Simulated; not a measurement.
# The cost of calculations on Sr3Ru2O7

The system is a crystal of composition Sr3Ru2O7. A relaxation of cell and atoms at the r²SCAN level (12 atoms, 2×2×2 k mesh) needed 27 s, on 4 threads of an Intel Xeon Platinum 8259CL (Cascade Lake). Every run below took under a minute.

Starting cell: 12 atoms, space group I4/mmm, edges of 10.638 Å, angles of 158.9°, 158.9° and 30°, 12.96 Å³ per atom. Relaxations of cell and atoms, run with an electronic-structure code. Settings: a 2×2×2 k mesh; no spin polarisation. Each one ran with 4 threads of an Intel Xeon Platinum 8259CL (Cascade Lake).

| Method | Basis | Relaxed volume (Å³/atom) | Gap (eV) | Wall time |
| --- | --- | --- | --- | --- |
| LDA | PAW (an earlier set), 420 eV | 12.46 | none | 15 s |
| PBE | PAW (an earlier set), 420 eV | 13.39 | none | 14 s |
| r²SCAN | PAW (an earlier set), 500 eV | 13.03 | none | 27 s |

No ratio to PBE is drawn for r²SCAN, since the runs differ in settings.

The r²SCAN run was launched with `dft run input.yaml --threads 4 --pin off --max-ram 10240MiB --backend cpu --events-out ev --progress --plain --runs-dir out`.

Each time is the wall time of a single run on a shared host, where other jobs can slow it. The program was a development build of December 2026, and later builds may differ in speed. The 2×2×2 mesh is coarse, and a denser one would cost more. The results hold for the settings shown, and need not be converged.
